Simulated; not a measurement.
# How long does PBE0 take for C2H6BI?

C2H6BI has 10 atoms, and is taken here as neutral and with spin multiplicity 3, which need not be its ground state. A run at the PBE0-D4/def2-TZVP level (179 basis functions) finished in 3.9 s, on 4 threads of an Intel Xeon Platinum 8488C (Sapphire Rapids). Every run below took under ten seconds.

Neighbour distances: B–I 2.16 Å, B–C 1.56 Å, C–H 1.10 to 1.11 Å. Single points, computed with an electronic-structure code. Settings: def2-TZVP (179 functions); unrestricted; no search from other starts; core potential. Each one ran with 4 threads of an Intel Xeon Platinum 8488C (Sapphire Rapids).
- PBE-D4 (started from an earlier run): 1.7 s; energy −402.13429 hartree
- r²SCAN-D4 (started from an earlier run): 2.9 s; energy −402.34710 hartree
- PBE0-D4: 3.9 s; energy −402.17546 hartree

No ratio to PBE-D4 is drawn for r²SCAN-D4 or PBE0-D4, because of different settings or a start from an earlier run.

The PBE0-D4 run was launched with `dft run in.yaml --threads 4 --pin off --events-out ev --progress --plain --max-ram 3916MiB`.

Each time is the wall time of a single run on a shared host, where other jobs can slow it. The program was a development build of December 2026, and later builds may differ in speed. The results hold for the settings shown, and need not be converged.
